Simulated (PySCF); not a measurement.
# C4H10Cl2SSi at 2 levels of theory: results, times and hardware

C4H10Cl2SSi (SMILES CCCCS[SiH](Cl)Cl) has 18 atoms, and is taken here as neutral and with spin multiplicity 1. An NMR calculation at the PBE0/pcSseg-1 level (214 basis functions) needed 36 s in PySCF, on 1 thread of an Arm Neoverse V1. Every run below took under a minute.

Neighbour distances include: Si–Cl 2.05 to 2.07 Å, Si–S 2.11 Å, C–S 1.84 Å, C–C 1.52 Å. NMR calculation, run with PySCF 2.14.0 (with in-house routines). Settings: pcSseg-1 (214 functions); density fitting; continuum solvent, chloroform. PBE0 took 36 s on 1 thread of an Arm Neoverse V1. Result: mean C shielding 157.5 ppm, mean H shielding 29.18 ppm, HOMO–LUMO gap 7.26 eV.

Another geometry was used too. Neighbour distances include: Si–Cl 2.01 to 2.02 Å, Si–S 2.14 Å, C–S 1.84 Å, C–C 1.52 to 1.53 Å. NMR calculation, computed with PySCF 2.14.0 (with in-house routines). Settings: pcSseg-1 (214 functions); density fitting; continuum solvent, chloroform. KT3 took 24 s on 1 thread of an Intel Xeon 6975P-C (Granite Rapids). Result: mean C shielding 153.3 ppm, mean H shielding 29.56 ppm, HOMO–LUMO gap 5.06 eV.

Each time is the wall time of a single run on a shared host, where other jobs can slow it. The results hold for the settings shown, and need not be converged.
